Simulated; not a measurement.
# C4H6O2Se at 2 levels of theory: results, times and hardware

C4H6O2Se (SMILES O=CC(=O)CC[SeH]) has 13 atoms, and is taken here as neutral and with spin multiplicity 1. A run at the r²SCAN-D4/def2-SVP level (146 basis functions) finished in 1.9 s, on 4 threads of an Arm Neoverse V2. Every run below took under ten seconds.

Neighbour distances include: C–Se 1.98 Å, C–O 1.20 to 1.21 Å, C–C 1.50 to 1.53 Å, Se–H 1.44 Å. Single points, run with an electronic-structure code. Each run used 4 threads of an Arm Neoverse V2.

| Method | Basis | Energy (hartree) | Wall time | Notes |
| --- | --- | --- | --- | --- |
| r²SCAN-D4 | def2-SVP (146 functions) | −2707.31469 | 1.9 s | no search from other starts |
| HF | STO-3G (54 functions) | −2674.29623 | 0.20 s |  |

No ratio is drawn from the two times, since the runs differ in settings.

The r²SCAN-D4/def2-SVP run was launched with `dft run input.yaml --threads 4 --pin off --max-ram 7830MiB --events-out events.jsonl --progress --plain --runs-dir runs`.

Each time is the wall time of a single run on a shared host, where other jobs can slow it. The times of the program are those of a development build of December 2026. Unless noted, its times include a search for a lower state from other starts. The results hold for the settings shown, and need not be converged.
